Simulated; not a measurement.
# Timings for Al32O48F: PBE, HSE06 and more

The system is a supercell of composition Al32O48F with a charge of −1 per cell. A run at the HSE06 level (81 atoms, 1×1×1 k mesh) needed 17 s, on one NVIDIA H100 GPU and 5 threads of an AMD EPYC 7R13 (Zen 3), building on an earlier run.

Cell: 81 atoms, edges of 10.361 Å, angles of 55.3°, 8.65 Å³ per atom. Single points with forces, computed with an electronic-structure code. Settings: a 1×1×1 k mesh; no spin polarisation. Each one ran with one NVIDIA H100 GPU and 5 threads of an AMD EPYC 7R13 (Zen 3).
- PBE (plane waves to 420 eV with PAW (an earlier set); started from an earlier run): 5.8 s; gap 5.26 eV, largest force 0.016 eV/Å
- r²SCAN (plane waves to 500 eV with PAW (an earlier set)): 7.3 s; gap 6.17 eV, largest force 0.103 eV/Å
- HSE06 (plane waves to 420 eV with PAW (an earlier set); started from an earlier run; also populations and analysis of states): 17 s; gap 7.27 eV, largest force 0.111 eV/Å

No ratio to PBE is drawn for r²SCAN or HSE06, since the runs differ in settings. The gap is 2.01 eV wider with HSE06 than with PBE.

Times are wall-clock times, each measured once on a shared host, where other jobs can slow it. Other jobs may have used the GPU too. The times of the program are those of a development build of December 2026. Gaps lie between the cell's highest filled and lowest empty level on the k mesh. The 1×1×1 mesh is coarse, and a denser one would cost more. Results belong to these settings; their convergence is not shown here.
